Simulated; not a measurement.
# The cost of calculations on Zn8Ga16O31

The system is a supercell of composition Zn8Ga16O31 with a charge of +2 per cell. A relaxation of the atoms at the HSE06 level (55 atoms, 1×1×1 shifted k mesh) needed 26 s, on one NVIDIA GB300 GPU and 8 threads of an Arm Neoverse V2. Every run below took under a minute.

Starting cell: 55 atoms, edges of 8.340 Å, angles of 90°, 10.55 Å³ per atom. Relaxation of the atoms, computed with an electronic-structure code. Further output: populations and analysis of states. Settings: plane waves to 420 eV with PAW; a 1×1×1 shifted k mesh; no spin polarisation; symmetry off. HSE06 took 26 s on one NVIDIA GB300 GPU and 8 threads of an Arm Neoverse V2. Result: gap 4.83 eV.

Starting cell: 55 atoms, edges of 8.340 Å, angles of 90°, 10.55 Å³ per atom. Its atoms' positions may differ from those above. Relaxation of the atoms, run with an electronic-structure code. Further output: populations. Settings: plane waves to 420 eV with PAW; a 1×1×1 shifted k mesh; no spin polarisation; symmetry off. PBEsol took 4.6 s on one NVIDIA GB300 GPU and 8 threads of an Arm Neoverse V2. Result: gap 3.11 eV.

The HSE06 run was launched with `dft run in.yaml --threads 8 --pin off --max-ram 118750MiB --runs-dir r --events-out ev --progress --plain --backend cuda --devices 0,`.

Times are wall-clock times, each measured once on a host shared with other jobs, which makes it rough. Other jobs may have used the GPU too. The times of the program are those of a development build of December 2026. Gaps lie between the cell's highest filled and lowest empty level on the k mesh. The 1×1×1 mesh is coarse, and a denser one would cost more. The results hold for the settings shown, and need not be converged.
